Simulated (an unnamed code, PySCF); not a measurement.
# C4H10P2 at 4 levels of theory: results, times and hardware

C4H10P2 (SMILES CC=CP(C)P) has 16 atoms, and is taken here as neutral and with spin multiplicity 1. A run at the CCSD(T)/def2-SVP level (142 basis functions) needed 21 s in the unnamed code, on 4 threads of an Arm Neoverse V1.

Neighbour distances include: P–P 2.27 Å, C–P 1.84 to 1.87 Å, C–C 1.34 to 1.50 Å, P–H 1.43 Å. Single points, run with the unnamed code. Each one ran with 4 threads of an Arm Neoverse V1.
- MP2 (def2-TZVPP, 348 functions; 14 frozen orbitals): 9.3 s; energy −839.81990 hartree, correlation energy −0.99066 hartree
- CCSD(T) (def2-SVP, 142 functions; 14 frozen orbitals): 21 s; energy −839.33170 hartree, correlation energy −0.91230 hartree

No ratio is drawn from the two times, since the runs differ in settings.

Another geometry was used too. Neighbour distances include: P–P 2.08 Å, C–P 1.85 to 1.86 Å, C–C 1.39 to 1.49 Å, P–H 1.44 to 1.45 Å. TDDFT calculation with polarisability and fields on a grid, computed with PySCF 2.14.0 (with in-house routines). Settings: def2-SVPD (208 functions); density fitting; ωB97X-D (5 singlets and 2 triplets). Result: lowest singlet excitation 4.62 eV, HOMO–LUMO gap 8.78 eV.

Another geometry was used too. Neighbour distances include: P–P 2.18 Å, C–P 1.83 to 1.86 Å, C–C 1.33 to 1.49 Å, P–H 1.39 Å. Single point, run with the unnamed code. Settings: def2-SVP (142 functions); no search from other starts. r²SCAN-D4 took 1.9 s on 4 threads of an Arm Neoverse V1. Result: energy −840.64455 hartree.

The CCSD(T)/def2-SVP run was launched with `dft run input.yaml --threads 4 --pin off --max-ram 7830MiB --events-out events.jsonl --progress --plain --runs-dir runs`.

Each time is the wall time of a single run on a host shared with other jobs, which makes it rough. The unnamed code was a development build of December 2026, and later builds may differ in speed. Unless noted, its times include a search for a lower state from other starts. The results hold for the settings shown, and need not be converged.
